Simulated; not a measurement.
# ZnBSiH5O at 11 levels of theory: results, times and hardware

ZnBSiH5O (SMILES B[O][Zn][SiH3]) has 9 atoms, and is taken here as neutral and with spin multiplicity 1. A run at the CCSD(T)/def2-TZVPP level (238 basis functions) finished in 1.9 min, on 4 threads of an AMD EPYC 7R13 (Zen 3). Every run below took under five minutes.

Neighbour distances include: Zn–Si 2.34 Å, Zn–O 1.80 Å, B–O 1.33 Å, Si–H 1.49 Å. Single points, computed with an electronic-structure code. Each one ran with 4 threads of an AMD EPYC 7R13 (Zen 3).

| Method | Basis | Energy (hartree) | Correlation energy (hartree) | HOMO–LUMO gap (eV) | Dipole (D) | Wall time | Notes |
| --- | --- | --- | --- | --- | --- | --- | --- |
| LDA | def2-TZVPP (238 functions) | −2167.14885 | – | 3.98 | – | 1.5 s |  |
| BLYP-D4 | def2-TZVPP (238 functions) | −2172.13366 | – | 4.12 | – | 2.6 s |  |
| B97M-V | def2-TZVPP (238 functions) | −2171.62409 | – | 4.52 | – | 8.5 s |  |
| r²SCAN-D4 | def2-TZVPP (238 functions) | −2171.97019 | – | 4.61 | 2.62 | 5.5 s | also forces |
| BHLYP-D4 | def2-TZVPP (238 functions) | −2171.98509 | – | 8.28 | – | 4.2 s |  |
| HSE06-D4 | def2-TZVPP (238 functions) | −2171.56254 | – | 5.47 | – | 4.4 s |  |
| PBE0-D4 | def2-TZVPP (238 functions) | −2171.57680 | – | 6.23 | – | 3.7 s |  |
| PBE-QIDH | def2-TZVPP (238 functions) | −2171.22656 | – | – | – | 6.5 s | 16 frozen orbitals |
| MP2 | def2-QZVPP (434 functions) | −2170.40102 | −1.04538 | – | – | 20 s | 16 frozen orbitals |
| RPA@PBE | def2-TZVPP (238 functions) | −2170.67573 | −1.45571 | – | – | 5.5 s | 16 frozen orbitals |
| CCSD(T) | def2-TZVPP (238 functions) | −2170.29521 | −0.99593 | – | – | 1.9 min | 16 frozen orbitals |

At the same numerical settings on the same kind of machine, PBE-QIDH/def2-TZVPP took about 4.3 times as long as LDA/def2-TZVPP, RPA@PBE/def2-TZVPP about 3.7 times and CCSD(T)/def2-TZVPP about 75 times. No ratio to LDA/def2-TZVPP is drawn for r²SCAN-D4/def2-TZVPP or MP2/def2-QZVPP, since the runs differ in settings.

The CCSD(T)/def2-TZVPP run was launched with `dft run in.yaml --threads 4 --pin off --events-out ev --progress --plain --max-ram 10444MiB`.

Times are wall-clock times, each measured once on a shared host, where other jobs can slow it. The program was a development build of December 2026, and later builds may differ in speed. Unless noted, its times include a search for a lower state from other starts. The results hold for the settings shown, and need not be converged.
